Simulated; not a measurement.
# What PBE and r²SCAN cost for KAlH3

The system is a crystal of composition KAlH3. A run at the r²SCAN-D4 level (5 atoms, 7×7×7 k mesh) took 11 s, on 2 threads of an AMD EPYC 9R45 (Zen 5). Every run below took under a minute.

Cell: 5 atoms, space group Pm-3m, edges of 3.982 Å, angles of 90°, 12.62 Å³ per atom. Single points with forces and stress, computed with an electronic-structure code. Settings: a 7×7×7 k mesh; no spin polarisation. Each run used 2 threads of an AMD EPYC 9R45 (Zen 5).

| Method | Basis | Gap (eV) | Pressure (GPa) | Wall time | Notes |
| --- | --- | --- | --- | --- | --- |
| LDA | PAW, 420 eV | none | −2.8 | 0.33 s | also fields on a grid |
| PBE | PAW, 420 eV | none | 0.3 | 0.28 s |  |
| r²SCAN-D4 | PAW, 500 eV | none | −1.1 | 11 s | also Bader charges, populations and fields on a grid |

No ratio to PBE is drawn for r²SCAN-D4, since the runs differ in settings.

The r²SCAN-D4 run was launched with `dft run input.yaml --threads 2 --pin off --max-ram 5632MiB --backend cpu --events-out ev --progress --plain --runs-dir out`.

Times are wall-clock times, each measured once on a host shared with other jobs, which makes it rough. The program was a development build of December 2026, and later builds may differ in speed. The results hold for the settings shown, and need not be converged.
